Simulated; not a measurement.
# What HF and r²SCAN cost for C3H5F2

C3H5F2 (SMILES CC(F)[CH]F) has 10 atoms, and is taken here as neutral and with spin multiplicity 2. A run at the r²SCAN-D4/def2-SVP level (95 basis functions) took 2.6 s, on 2 threads of an Arm Neoverse V2. Every run below took under ten seconds.

Neighbour distances: C–F 1.34 to 1.38 Å, C–C 1.48 to 1.54 Å, C–H 1.07 to 1.10 Å. Single points, run with an electronic-structure code. Settings: unrestricted. Hardware for each run: 2 threads of an Arm Neoverse V2.

| Method | Basis | Energy (hartree) | Wall time | Notes |
| --- | --- | --- | --- | --- |
| r²SCAN-D4 | def2-SVP (95 functions) | −316.54206 | 2.6 s | no search from other starts |
| HF | STO-3G (30 functions) | −311.14729 | 0.12 s |  |

No ratio is drawn from the two times, since the runs differ in settings.

The r²SCAN-D4/def2-SVP run was launched with `dft run input.yaml --threads 2 --pin off --max-ram 4350MiB --events-out events.jsonl --progress --plain --runs-dir runs`.

Each time is the wall time of a single run on a shared host, where other jobs can slow it. The times of the program are those of a development build of December 2026. Unless noted, its times include a search for a lower state from other starts. The results hold for the settings shown, and need not be converged.
